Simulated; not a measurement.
# The cost of calculations on Hf7GeO15

The system is a supercell of composition Hf7GeO15. A run at the HSE06 level (23 atoms, 1×1×1 shifted k mesh) needed 15 s, on one NVIDIA H100 GPU and 2 threads of an AMD EPYC 7R13 (Zen 3). Every run below took under a minute.

Cell: 23 atoms, edges of 7.328 Å, angles of 121.1°, 121.1° and 88.2°, 11.90 Å³ per atom. Single points with forces, run with an electronic-structure code. Settings: no spin polarisation. Each run used one NVIDIA H100 GPU and 2 threads of an AMD EPYC 7R13 (Zen 3).

| Method | Basis | k mesh | Gap (eV) | Largest force (eV/Å) | Wall time |
| --- | --- | --- | --- | --- | --- |
| PBE | PAW (an earlier set), 420 eV | 2×2×2 shifted | 3.13 | 0.284 | 3.6 s |
| r²SCAN | PAW (an earlier set), 500 eV | 1×1×1 shifted | 3.75 | 0.654 | 5.1 s |
| HSE06 | PAW (an earlier set), 420 eV | 1×1×1 shifted | 4.58 | 0.729 | 15 s |

No ratio to PBE is drawn for r²SCAN or HSE06, since the runs differ in settings.

Each time is the wall time of a single run on a host shared with other jobs, which makes it rough. Other jobs may have used the GPU too. The program was a development build of December 2026, and later builds may differ in speed. Gaps lie between the cell's highest filled and lowest empty level on the k mesh. The 1×1×1 mesh is coarse, and a denser one would cost more. Results belong to these settings; their convergence is not shown here.
